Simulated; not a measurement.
# The cost of calculations on C3H8N2Si

C3H8N2Si (SMILES C[SiH](C#N)CN) has 14 atoms, and is taken here as neutral and with spin multiplicity 1. A run at the CCSD(T)/def2-SVP level (128 basis functions) took 8.7 s, on 2 threads of an Intel Xeon 6975P-C (Granite Rapids).

Neighbour distances include: Si–C 1.87 to 1.90 Å, C–N 1.17 to 1.46 Å, Si–H 1.49 Å, N–H 1.02 Å. Single points, computed with an electronic-structure code. Hardware for each run: 2 threads of an Intel Xeon 6975P-C (Granite Rapids).

| Method | Basis | Energy (hartree) | Correlation energy (hartree) | Wall time | Notes |
| --- | --- | --- | --- | --- | --- |
| MP2 | def2-TZVPP (309 functions) | −517.22918 | −1.02608 | 6.9 s | 10 frozen orbitals |
| CCSD(T) | def2-SVP (128 functions) | −516.75797 | −0.92187 | 8.7 s | 10 frozen orbitals |

No ratio is drawn from the two times, since the runs differ in settings.

Another geometry was used too. Neighbour distances include: Si–C 1.87 to 1.92 Å, C–N 1.15 to 1.46 Å, Si–H 1.46 Å, N–H 1.01 Å. Single point, run with an electronic-structure code. Settings: def2-SVP (128 functions); no search from other starts. r²SCAN-D4 took 1.5 s on 2 threads of an Intel Xeon 6975P-C (Granite Rapids). Result: energy −517.70100 hartree, HOMO–LUMO gap 4.71 eV.

The CCSD(T)/def2-SVP run was launched with `dft run input.yaml --threads 2 --pin off --max-ram 5220MiB --events-out events.jsonl --progress --plain --runs-dir runs`.

Each time is the wall time of a single run on a host shared with other jobs, which makes it rough. The times of the program are those of a development build of December 2026. Unless noted, its times include a search for a lower state from other starts. The results hold for the settings shown, and need not be converged.
